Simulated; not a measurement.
# InB2As3 at 3 levels of theory: results, times and hardware

The system is a crystal of composition InB2As3. A run at the HSE06 level (6 atoms, 6×6×6 k mesh) took 7.5 min, on 4 threads of an Arm Neoverse V1. Every run below took under ten minutes.

Cell: 6 atoms, space group Imm2, edges of 6.375 Å, angles of 147°, 60.7° and 130.6°, 17.68 Å³ per atom. Single points with forces, stress and bands on a path, computed with an electronic-structure code. Settings: no spin polarisation. Each run used 4 threads of an Arm Neoverse V1.

| Method | Basis | k mesh | Gap (eV) | Pressure (GPa) | Largest force (eV/Å) | Wall time | Notes |
| --- | --- | --- | --- | --- | --- | --- | --- |
| PBE | PAW, 420 eV | 8×8×8 | 0.11 | 1.9 | 0.191 | 17 s |  |
| r²SCAN | PAW, 500 eV | 8×8×8 | 0.37 | 0.0 | 0.002 | 34 s | also fields on a grid |
| HSE06 | PAW, 420 eV | 6×6×6 | 0.71 | −0.9 | 0.044 | 7.5 min |  |

No ratio to PBE is drawn for r²SCAN or HSE06, since the runs differ in settings.

Starting cell: 6 atoms, space group Imm2, edges of 6.414 Å, angles of 147°, 60.7° and 130.5°, 18.01 Å³ per atom. Relaxation of cell and atoms, computed with an electronic-structure code. Settings: plane waves to 500 eV with PAW; an 8×8×8 k mesh; no spin polarisation. r²SCAN took 2.2 min on 4 threads of an Arm Neoverse V1. Result: relaxed volume 17.68 Å³/atom, gap 0.37 eV.

The HSE06 run was launched with `dft run input.yaml --threads 4 --pin off --max-ram 6451MiB --backend cpu --events-out ev --progress --plain --runs-dir out`.

Each time is the wall time of a single run on a host shared with other jobs, which makes it rough. The program was a development build of December 2026, and later builds may differ in speed. Gaps are read on the k mesh, which can miss the band edges. Results belong to these settings; their convergence is not shown here.
